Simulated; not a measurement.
# Timings for CBrCl2Si: HF and r²SCAN

CBrCl2Si (SMILES ClBr.[Si][C]Cl) has 5 atoms, and is taken here as neutral and with spin multiplicity 2. A run at the r²SCAN-D4/def2-SVP level (100 basis functions) took 9.9 s, on 2 threads of an Arm Neoverse V2. Every run below took under a minute.

Neighbour distances: Br–Cl 2.15 Å, C–Cl 1.69 Å, Si–C 1.75 Å. No bond of normal length joins CClSi and BrCl, which come within 3.38 Å. Single points, computed with an electronic-structure code. Settings: unrestricted. Each one ran with 2 threads of an Arm Neoverse V2.
- r²SCAN-D4 (def2-SVP, 100 functions; no search from other starts): 9.9 s; energy −3821.14062 hartree
- HF (STO-3G, 50 functions): 4.5 s; energy −3776.65722 hartree

No cost ratio is given, since the runs differ in settings. ⟨S²⟩ of the unrestricted determinant reaches 1.48, against 0.75 for a pure spin state.

The r²SCAN-D4/def2-SVP run was launched with `dft run input.yaml --threads 2 --pin off --max-ram 4350MiB --events-out events.jsonl --progress --plain --runs-dir runs`.

Times are wall-clock times, each measured once on a host shared with other jobs, which makes it rough. The program was a development build of December 2026, and later builds may differ in speed. Unless noted, its times include a search for a lower state from other starts. Results belong to these settings; their convergence is not shown here.
